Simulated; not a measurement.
Timings for C3H3FOS: LDA, CCSD(T) and more

C3H3FOS (SMILES C#CC(O)(F)S) has 9 atoms, and is taken here as neutral and with spin multiplicity 1. A run at the CCSD(T)/def2-TZVPP level (239 basis functions) took 1.8 min, on 4 threads of an AMD EPYC 7B13 (Zen 3).

Neighbour distances include: C–S 1.84 Å, C–F 1.38 Å, C–O 1.37 Å, C–C 1.20 to 1.46 Å. Single points, run with an electronic-structure code. Each one ran with 4 threads of an AMD EPYC 7B13 (Zen 3).

Method        Basis                       Energy (hartree)  Correlation energy (hartree)  HOMO–LUMO gap (eV)  Dipole (D)  Wall time  Notes
LDA           def2-TZVPP (239 functions)  −685.83830        –                             4.66                –           1.0 s
BLYP-D4       def2-TZVPP (239 functions)  −689.38915        –                             4.67                –           1.6 s
B97M-V        def2-TZVPP (239 functions)  −689.27446        –                             5.34                –           5.5 s
r²SCAN-D4     def2-TZVPP (239 functions)  −689.26138        –                             5.24                0.71        3.3 s      also forces
CAM-B3LYP-D4  def2-TZVPP (239 functions)  −689.34026        –                             9.44                –           2.6 s
HSE06-D4      def2-TZVPP (239 functions)  −688.96250        –                             6.20                –           2.6 s
PBE0-D4       def2-TZVPP (239 functions)  −688.98379        –                             6.98                –           2.3 s
B2PLYP        def2-TZVPP (239 functions)  −689.10654        –                             –                   –           4.4 s      10 frozen orbitals
MP2           def2-QZVPP (445 functions)  −688.46805        −1.21362                      –                   –           15 s       10 frozen orbitals
RPA@PBE       def2-TZVPP (239 functions)  −688.91016        −1.75003                      –                   –           3.9 s      10 frozen orbitals
CCSD(T)       def2-TZVPP (239 functions)  −688.43151        −1.20063                      –                   –           1.8 min    10 frozen orbitals

On like hardware and at like settings, B2PLYP/def2-TZVPP took about 4.4 times as long as LDA/def2-TZVPP, RPA@PBE/def2-TZVPP about 3.9 times and CCSD(T)/def2-TZVPP about 110 times. No ratio to LDA/def2-TZVPP is drawn for r²SCAN-D4/def2-TZVPP or MP2/def2-QZVPP, since the runs differ in settings.

The CCSD(T)/def2-TZVPP run was launched with:
    dft run in.yaml --threads 4 --pin off --events-out ev --progress --plain --max-ram 10444MiB

Times are wall-clock times, each measured once on a shared host, where other jobs can slow it. The times of the program are those of a development build of December 2026. Unless noted, its times include a search for a lower state from other starts. The results hold for the settings shown, and need not be converged.
